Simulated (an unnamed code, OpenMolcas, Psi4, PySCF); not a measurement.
How long does CCSD take for BH2F2?

BH2F2 (SMILES F[BH2-]F) has 5 atoms, and is taken here with a charge of −1 and with spin multiplicity 1. A run at the CCSD/cc-pV(D+d)Z level (52 basis functions) finished in OpenMolcas, on 1 thread of an Arm Neoverse V1.

Neighbour distances: B–F 1.42 to 1.43 Å, B–H 1.22 to 1.23 Å. Single points, run with the unnamed code. Settings: STO-3G (17 functions). Each run used 1 thread of an Arm Neoverse V1.

Method    Energy (hartree)  Correlation energy (hartree)  Wall time  Notes
BLYP      −222.38959        –                             0.93 s
PBE       −222.23366        –                             0.93 s
r²SCAN    −222.41651        –                             2.1 s
HF        −221.55861        –                             0.08 s
B3LYP     −222.47677        –                             0.97 s
PBE0      −222.28949        –                             0.93 s
ωB97M-V   −222.48104        –                             15 s
B2PLYP    −222.20705        –                             1.2 s      3 frozen orbitals
MP2       −221.62110        −0.06249                      0.08 s     3 frozen orbitals
RPA@PBE   −221.68938        −0.15495                      1.4 s      3 frozen orbitals
CCSD(T)   −221.64221        −0.08360                      0.14 s     3 frozen orbitals
CCSDT     −221.64258        −0.08397                      0.28 s     3 frozen orbitals
CCSDT(Q)  −221.64258        −0.08397                      0.32 s     3 frozen orbitals
CCSDTQ    −221.64256        −0.08395                      9.3 s      3 frozen orbitals
full CI   −221.64255        –                             2.8 s      3 frozen orbitals

On like hardware and at like settings, ωB97M-V took about 7.1 times as long as r²SCAN, B2PLYP about 0.57 times and RPA@PBE about 0.65 times. A ratio under one can come from fewer iterations or a quieter host. No ratio to r²SCAN is drawn for the other higher levels, because of different settings or a very short run. CCSDTQ lies 0.35 millihartree below CCSD(T).

The geometry is the same as above. Single points, computed with Psi4 1.11. Settings: cc-pVTZ (118 functions). Hardware for each run: 1 thread of an Intel Xeon at 2.8 GHz (Skylake/Cascade Lake).

Method      Energy (hartree)  Correlation energy (hartree)  HOMO–LUMO gap (eV)  Notes
ωB97X-V     −225.88359        –                             14.03
DSD-PBEP86  −225.65089        –                             –                   3 frozen orbitals; density fitting for correlation
MP3         −225.57138        −0.64736                      –                   3 frozen orbitals

No ratio to ωB97X-V is drawn for DSD-PBEP86 or MP3, since the runs differ in settings.

The geometry is the same as above. Single points, computed with PySCF 2.14.0. Settings: STO-3G (17 functions). Hardware for each run: 1 thread of an Arm Neoverse V2.

Method   Energy (hartree)  Correlation energy (hartree)  HOMO–LUMO gap (eV)  Notes
PBE      −222.23366        –                             12.31
r²SCAN   −222.41650        –                             13.58
PBE0     −222.28949        –                             16.06
B2PLYP   −222.20705        –                             –                   3 frozen orbitals
MP2      −221.62110        −0.06249                      –                   3 frozen orbitals
CISD     −221.63825        −0.07964                      –                   3 frozen orbitals
CCSD(T)  −221.64221        −0.08360                      –                   3 frozen orbitals
CCSDT    −221.64258        −0.08397                      –                   3 frozen orbitals

No ratio to PBE is drawn for the higher levels, because of a very short run. The highest filled level lies above zero in at least one run, where the extra charge is then held only by the finite basis. CCSDT lies 0.37 millihartree below CCSD(T).

The geometry is the same as above. Single points, run with OpenMolcas 26.06. Each one ran with 1 thread of an Arm Neoverse V1.

Method  Basis                       Energy (hartree)  Correlation energy (hartree)  HOMO–LUMO gap (eV)  Notes
BLYP    pcseg-2 (118 functions)     −225.94694        –                             6.01                also forces
HF      def2-SVP (52 functions)     −224.65289        –                             17.74               also forces
PBE0    def2-SVP (52 functions)     −225.45829        –                             10.62               also forces
MP2     def2-SVPD (82 functions)    −225.18288        −0.51053                      –                   3 frozen orbitals
CCSD    cc-pV(D+d)Z (52 functions)  −225.33967        −0.50238                      –                   3 frozen orbitals

No ratio to BLYP/pcseg-2 is drawn for PBE0/def2-SVP, MP2/def2-SVPD or CCSD/cc-pV(D+d)Z, since the runs differ in settings. The highest filled level lies above zero in at least one run, where the extra charge is then held only by the finite basis.

The CCSD/cc-pV(D+d)Z run was launched with:
    pymolcas job.inp > job.log

Each time is the wall time of a single run on a shared host, where other jobs can slow it. The unnamed code was a development build of December 2026, and later builds may differ in speed. Unless noted, its times include a search for a lower state from other starts. Results belong to these settings; their convergence is not shown here.
